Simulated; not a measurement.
B2H2Br2F2 at 4 levels of theory: results, times and hardware

B2H2Br2F2 (SMILES F[B-]1(F)[Br+][BH2-][Br+]1) has 8 atoms, and is taken here as neutral and with spin multiplicity 1. A run at the CCSD(T)/def2-SVP level (130 basis functions) finished in 46 s, on 2 threads of an Arm Neoverse V1.

Neighbour distances: B–Br 2.10 to 2.14 Å, B–F 1.32 Å, B–H 1.20 Å. Single points, run with an electronic-structure code. Each one ran with 2 threads of an Arm Neoverse V1.

Method   Basis                       Energy (hartree)  Correlation energy (hartree)  HOMO–LUMO gap (eV)  Dipole (D)  Wall time  Notes
PBE0     def2-SVPD (184 functions)   −5397.41105       –                             7.31                0.96        9.9 s      also forces
MP2      def2-TZVPP (248 functions)  −5395.77623       −1.27873                      –                   –           11 s       22 frozen orbitals
CCSD(T)  def2-SVP (130 functions)    −5394.62479       −1.06411                      –                   –           46 s       22 frozen orbitals

No ratio to PBE0/def2-SVPD is drawn for MP2/def2-TZVPP or CCSD(T)/def2-SVP, since the runs differ in settings.

Another geometry was used too. Neighbour distances: B–Br 2.09 to 2.12 Å, B–F 1.32 Å, B–H 1.17 Å. Single point, computed with an electronic-structure code. Settings: def2-SVP (130 functions); no search from other starts. r²SCAN-D4 took 2.7 s on 2 threads of an Arm Neoverse V1. Result: energy −5398.11509 hartree, HOMO–LUMO gap 6.00 eV.

The CCSD(T)/def2-SVP run was launched with:
    dft run input.yaml --threads 2 --pin off --max-ram 6090MiB --events-out events.jsonl --progress --plain --runs-dir runs

Each time is the wall time of a single run on a host shared with other jobs, which makes it rough. The program was a development build of December 2026, and later builds may differ in speed. Unless noted, its times include a search for a lower state from other starts. Results belong to these settings; their convergence is not shown here.
